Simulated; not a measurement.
# Timings for C5H3N3: r²SCAN, CCSD(T) and more

C5H3N3 (SMILES N#Cc1ccncn1) has 11 atoms, and is taken here as neutral and with spin multiplicity 1. A run at the CCSD(T)/def2-SVP level (127 basis functions) finished in 29 s, on 2 threads of an Arm Neoverse V2. Every run below took under a minute.

Neighbour distances: C–N 1.17 to 1.35 Å, C–C 1.40 to 1.45 Å, C–H 1.10 Å. Single points, computed with an electronic-structure code. Each run used 2 threads of an Arm Neoverse V2.
- MP2 (def2-TZVPP, 290 functions; 8 frozen orbitals): 11 s; energy −355.87815 hartree, correlation energy −1.34237 hartree
- CCSD(T) (def2-SVP, 127 functions; 8 frozen orbitals): 29 s; energy −355.31619 hartree, correlation energy −1.18214 hartree

No ratio is drawn from the two times, since the runs differ in settings.

Another geometry was used too. Neighbour distances: C–N 1.14 to 1.33 Å, C–C 1.39 to 1.43 Å, C–H 1.08 Å. Single point, run with an electronic-structure code. Settings: def2-SVP (127 functions); no search from other starts. r²SCAN-D4 took 2.4 s on 2 threads of an Arm Neoverse V2. Result: energy −356.09080 hartree, HOMO–LUMO gap 3.49 eV.

The CCSD(T)/def2-SVP run was launched with `dft run input.yaml --threads 2 --pin off --max-ram 5220MiB --events-out events.jsonl --progress --plain --runs-dir runs`.

Times are wall-clock times, each measured once on a shared host, where other jobs can slow it. The times of the program are those of a development build of December 2026. Unless noted, its times include a search for a lower state from other starts. The results hold for the settings shown, and need not be converged.
